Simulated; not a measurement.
# Timings for C3H7Sb: PBE0 and B3LYP

C3H7Sb (SMILES CC=[CH][SbH2]) has 11 atoms, and is taken here as neutral and with spin multiplicity 1. A geometry optimisation at the B3LYP-D4/def2-SVP level (103 basis functions) took 87 s, on 2 threads of an Arm Neoverse N1. Every run below took under five minutes.

Neighbour distances at the start: C–Sb 2.16 Å, C–C 1.31 to 1.45 Å, Sb–H 1.81 to 1.82 Å, C–H 1.04 to 1.15 Å. Geometry optimisations, run with an electronic-structure code. Settings: def2-SVP (103 functions); core potential.
- B3LYP-D4 (no search from other starts): 87 s on 2 threads of an Arm Neoverse N1; energy −358.74306 hartree, dipole 0.88 D
- PBE0: 50 s on 2 threads of an AMD EPYC 7B13 (Zen 3); energy −358.50117 hartree, dipole 0.98 D

No ratio is drawn from the two times, since the runs differ in hardware and settings.

The B3LYP-D4 run was launched with `dft run input.yaml --threads 2 --pin off --max-ram 3072MiB --backend cpu --events-out ev --progress --plain --runs-dir out`.

Times are wall-clock times, each measured once on a shared host, where other jobs can slow it. The program was a development build of December 2026, and later builds may differ in speed. Unless noted, its times include a search for a lower state from other starts. The results hold for the settings shown, and need not be converged.
